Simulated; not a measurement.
# What PBE and CCSD(T) cost for Li2Al4

Li2Al4 has 6 atoms, and is taken here as neutral and with spin multiplicity 1. A run at the CCSD(T)/def2-TZVPP level (206 basis functions) took 35 s, on 4 threads of an AMD EPYC 7B13 (Zen 3), building on an earlier run. Every run below took under a minute.

Neighbour distances: Al–Al 2.51 to 2.63 Å, Li–Al 2.71 to 3.02 Å. Single points, computed with an electronic-structure code. Settings: no search from other starts. Hardware for each run: 4 threads of an AMD EPYC 7B13 (Zen 3).

| Method | Basis | Energy (hartree) | Correlation energy (hartree) | HOMO–LUMO gap (eV) | Dipole (D) | Wall time | Notes |
| --- | --- | --- | --- | --- | --- | --- | --- |
| PBE-D4 | def2-TZVP (176 functions) | −984.22625 | – | 1.07 | – | 2.4 s | started from an earlier run |
| revPBE-D4 | def2-TZVP (176 functions) | −984.60422 | – | 1.09 | – | 2.7 s | started from an earlier run |
| B97M-V | def2-TZVP (176 functions) | −984.60334 | – | 1.31 | – | 8.5 s | started from an earlier run |
| r²SCAN-D4 | def2-TZVP (176 functions) | −984.67099 | – | 1.24 | 6.50 | 6.0 s | started from an earlier run; also forces |
| HF | 6-31G (70 functions) | −982.40711 | – | 5.36 | – | 0.65 s |  |
| B3LYP-D4 | def2-TZVP (176 functions) | −984.87409 | – | 2.01 | – | 3.9 s | started from an earlier run |
| LC-ωPBE | def2-TZVP (176 functions) | −984.34704 | – | 5.60 | – | 3.8 s | started from an earlier run |
| PBE0-D4 | def2-TZVP (176 functions) | −984.30406 | – | 2.24 | – | 3.3 s | started from an earlier run |
| MP2 | def2-TZVP (176 functions) | −982.94800 | −0.42278 | – | – | 3.6 s | 20 frozen orbitals; started from an earlier run |
| RPA@PBE | def2-TZVP (176 functions) | −983.21258 | −0.73288 | – | – | 4.3 s | 20 frozen orbitals; started from an earlier run |
| CCSD(T) | def2-TZVPP (206 functions) | −983.00445 | −0.47861 | – | – | 35 s | 20 frozen orbitals; started from an earlier run |

No ratio to PBE-D4/def2-TZVP is drawn for the higher levels, because of different settings or a start from an earlier run.

The CCSD(T)/def2-TZVPP run was launched with `dft run in.yaml --threads 4 --pin off --events-out ev --progress --plain --max-ram 3916MiB`.

Each time is the wall time of a single run on a shared host, where other jobs can slow it. The program was a development build of December 2026, and later builds may differ in speed. Results belong to these settings; their convergence is not shown here.
